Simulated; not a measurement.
# Timings for AlBH3Cl: PBE, CCSD(T) and more

AlBH3Cl has 6 atoms, and is taken here with a charge of +1 and with spin multiplicity 2. A run at the CCSD(T)/def2-TZVPP level (157 basis functions) finished in 54 s, on 2 threads of an Arm Neoverse V1. Every run below took under a minute.

Neighbour distances: B–Cl 1.76 Å, Al–B 2.13 Å, Al–H 1.59 Å, B–H 1.20 Å. Single points, run with an electronic-structure code. Settings: unrestricted. Each one ran with 2 threads of an Arm Neoverse V1.

| Method | Basis | Energy (hartree) | Correlation energy (hartree) | Wall time | Notes |
| --- | --- | --- | --- | --- | --- |
| PBE-D4 | def2-TZVPP (157 functions) | −728.58622 | – | 3.9 s |  |
| r²SCAN-D4 | def2-TZVPP (157 functions) | −728.87604 | – | 10 s |  |
| B3LYP-D4 | def2-TZVPP (157 functions) | −729.00249 | – | 6.0 s |  |
| PBE0-D4 | def2-TZVPP (157 functions) | −728.64559 | – | 5.5 s |  |
| ωB97M-V | def2-TZVPP (157 functions) | −728.88128 | – | 17 s |  |
| B2PLYP | def2-TZVPP (157 functions) | −728.67154 | – | 7.5 s | 11 frozen orbitals |
| MP2 | def2-QZVPP (287 functions) | −727.93232 | −0.37254 | 21 s | 11 frozen orbitals |
| CCSD(T) | def2-TZVPP (157 functions) | −727.94476 | −0.40643 | 54 s | 11 frozen orbitals |

No ratio to PBE-D4/def2-TZVPP is drawn for the higher levels, because of different settings or searches for a lower state.

The CCSD(T)/def2-TZVPP run was launched with `dft run in.yaml --threads 2 --pin off --events-out ev --progress --plain --max-ram 4352MiB`.

Times are wall-clock times, each measured once on a shared host, where other jobs can slow it. The program was a development build of December 2026, and later builds may differ in speed. Unless noted, its times include a search for a lower state from other starts. Results belong to these settings; their convergence is not shown here.
